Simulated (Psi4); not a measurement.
# How long does B3LYP take for BNH3S?

BNH3S (SMILES N[B]S) has 6 atoms, and is taken here as neutral and with spin multiplicity 4, which need not be its ground state. A run at the B3LYP/def2-SVPD level (91 basis functions) finished in 24 s in Psi4, on 1 thread of an Intel Xeon 6975P-C (Granite Rapids). Every run below took under a minute.

Neighbour distances: B–S 1.78 Å, B–N 1.38 Å, S–H 1.36 Å, N–H 1.01 Å. Single points, computed with Psi4 1.11. Settings: unrestricted.

| Method | Basis | Energy (hartree) | Dipole (D) | Wall time | Hardware | Notes |
| --- | --- | --- | --- | --- | --- | --- |
| Teter93 | def2-TZVPD (147 functions) | −477.33203 | 3.19 | 15 s | 1 thread, Intel Xeon Platinum 8488C (Sapphire Rapids) | density fitting; also forces |
| M06-L | def2-SVPD (91 functions) | −479.20985 | 3.48 | 39 s | 1 thread, Intel Xeon 6975P-C (Granite Rapids) |  |
| B3LYP | def2-SVPD (91 functions) | −479.24120 | 3.20 | 24 s | 1 thread, Intel Xeon 6975P-C (Granite Rapids) | also forces |
| PBE0 | def2-SVPD (91 functions) | −478.98314 | 3.27 | 23 s | 1 thread, Intel Xeon 6975P-C (Granite Rapids) | also forces |

No ratio to Teter93/def2-TZVPD is drawn for M06-L/def2-SVPD, B3LYP/def2-SVPD or PBE0/def2-SVPD, since the runs differ in hardware and settings.

The B3LYP/def2-SVPD run was launched with `psi4 --qcschema job.json -n 1 --memory 1600MB`.

Each time is the wall time of a single run on a host shared with other jobs, which makes it rough. The results hold for the settings shown, and need not be converged.
